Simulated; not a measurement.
# Mg15CdO16: results and run times by method

The system is a periodic cell of composition Mg15CdO16. A run at the HSE06 level (64 atoms, 1×1×1 k mesh) needed 13 s, on one NVIDIA GB300 GPU and 8 threads of an Arm Neoverse V2. Every run below took under a minute.

Cell: 64 atoms, space group Cmcm, edges of 8.508 Å, angles of 90°, 9.62 Å³ per atom. Single point with forces, populations and analysis of states, run with an electronic-structure code. Settings: plane waves to 420 eV with PAW; a 1×1×1 k mesh; no spin polarisation. HSE06 took 13 s on one NVIDIA GB300 GPU and 8 threads of an Arm Neoverse V2. Result: gap 5.74 eV, largest force 0.059 eV/Å.

Starting cell: 64 atoms, space group P1, edges of 8.486 Å, angles of 90°, 9.55 Å³ per atom. Relaxation of the atoms and part of the cell, run with an electronic-structure code. Further output: populations. Settings: plane waves to 420 eV with PAW; a 1×1×1 shifted k mesh; no spin polarisation; symmetry off. PBEsol took 7.4 s on one NVIDIA GB300 GPU and 8 threads of an Arm Neoverse V2. Result: relaxed volume 9.62 Å³/atom, gap 4.73 eV.

The HSE06 run was launched with `dft run in.yaml --threads 8 --pin off --max-ram 76000MiB --runs-dir r --events-out ev --progress --plain --backend cuda --devices 0,`.

Each time is the wall time of a single run on a host shared with other jobs, which makes it rough. Other jobs may have used the GPU too. The times of the program are those of a development build of December 2026. Gaps are read on the k mesh, which can miss the band edges. The 1×1×1 mesh is coarse, and a denser one would cost more. Results belong to these settings; their convergence is not shown here.
